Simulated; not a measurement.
# Timings for Al2Ge2O7: PBE and r²SCAN

The system is a periodic cell of composition Al2Ge2O7. A run at the r²SCAN level (22 atoms, 6×6×4 k mesh) needed 45 s, on 4 threads of an Arm Neoverse V2. Every run below took under a minute.

Cell: 22 atoms, space group C2/c, edges of 5.263, 5.263 and 9.702 Å, angles of 103.8°, 103.8° and 94.7°, 11.39 Å³ per atom. Single point with forces, stress and populations, computed with an electronic-structure code. Settings: plane waves to 420 eV with PAW; a 6×6×4 k mesh; no spin polarisation. PBE took 26 s on 4 threads of an Arm Neoverse V2. Result: gap 3.84 eV, pressure 8.2 GPa, largest force 0.895 eV/Å.

The forces show that the atoms are well away from equilibrium.

Another cell: 22 atoms, space group C2/c, edges of 5.063, 5.063 and 9.339 Å, angles of 103°, 103° and 94.6°, 10.23 Å³ per atom. Single point with forces, stress and populations, run with an electronic-structure code. Settings: plane waves to 500 eV with PAW; a 6×6×4 k mesh; no spin polarisation. r²SCAN took 45 s on 4 threads of an Arm Neoverse V2. Result: gap 5.57 eV, pressure 28.2 GPa, largest force 2.220 eV/Å.

The forces show that the atoms are well away from equilibrium.

The r²SCAN run was launched with `dft run input.yaml --threads 4 --pin off --max-ram 7168MiB --backend cpu --events-out ev --progress --plain --runs-dir out`.

Each time is the wall time of a single run on a host shared with other jobs, which makes it rough. The times of the program are those of a development build of December 2026. Gaps are read on the k mesh, which can miss the band edges. Results belong to these settings; their convergence is not shown here.
